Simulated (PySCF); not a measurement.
# Timings for SmN4H8: BP86 and r²SCAN

SmN4H8 has 13 atoms, and is taken here with a charge of −1 and with spin multiplicity 1. A run at the r²SCAN level (129 basis functions) took 13 s in PySCF, on 2 threads of an Arm Neoverse V2, building on an earlier run. Every run below took under a minute.

Neighbour distances: Sm–N 2.31 Å, N–H 1.02 Å. Single points with forces, computed with PySCF 2.14.0. Settings: Sm lcecp-1-SVP with ECP51, N def2-SVP, H def2-SVP (129 functions); density fitting; 5 f electrons in the core, outside the multiplicity; started from an earlier run. Each run used 2 threads of an Arm Neoverse V2.

| Method | Energy (hartree) | HOMO–LUMO gap (eV) | Wall time |
| --- | --- | --- | --- |
| BP86 | −258.58094 | 3.15 | 8.5 s |
| r²SCAN | −258.39295 | 3.74 | 13 s |

No ratio is drawn from the two times, because of a start from an earlier run. The highest filled level lies above zero in at least one run, where the extra charge is then held only by the finite basis.

The r²SCAN run was launched with `OMP_NUM_THREADS=2 python run.py`.

Each time is the wall time of a single run on a shared host, where other jobs can slow it. Results belong to these settings; their convergence is not shown here.
